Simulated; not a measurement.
# Ga2Br2F4: results and run times by method

Ga2Br2F4 (SMILES [F][Ga-]1([F])[F+][Ga-]([Br])([Br])[F+]1) has 8 atoms, and is taken here as neutral and with spin multiplicity 1. A run at the r²SCAN-D4/def2-SVP level (184 basis functions) finished in 2.6 s, on 2 threads of an Intel Xeon 6975P-C (Granite Rapids). Every run below took under ten seconds.

Neighbour distances: Ga–Br 2.25 Å, Ga–F 1.71 to 2.10 Å. Single points, computed with an electronic-structure code. Each one ran with 2 threads of an Intel Xeon 6975P-C (Granite Rapids).
- r²SCAN-D4 (def2-SVP, 184 functions; no search from other starts): 2.6 s; energy −9396.10784 hartree, HOMO–LUMO gap 4.91 eV
- HF (STO-3G, 92 functions): 1.3 s; energy −9283.50616 hartree

No cost ratio is given, since the runs differ in settings.

The r²SCAN-D4/def2-SVP run was launched with `dft run input.yaml --threads 2 --pin off --max-ram 6090MiB --events-out events.jsonl --progress --plain --runs-dir runs`.

Times are wall-clock times, each measured once on a shared host, where other jobs can slow it. The program was a development build of December 2026, and later builds may differ in speed. Unless noted, its times include a search for a lower state from other starts. The results hold for the settings shown, and need not be converged.
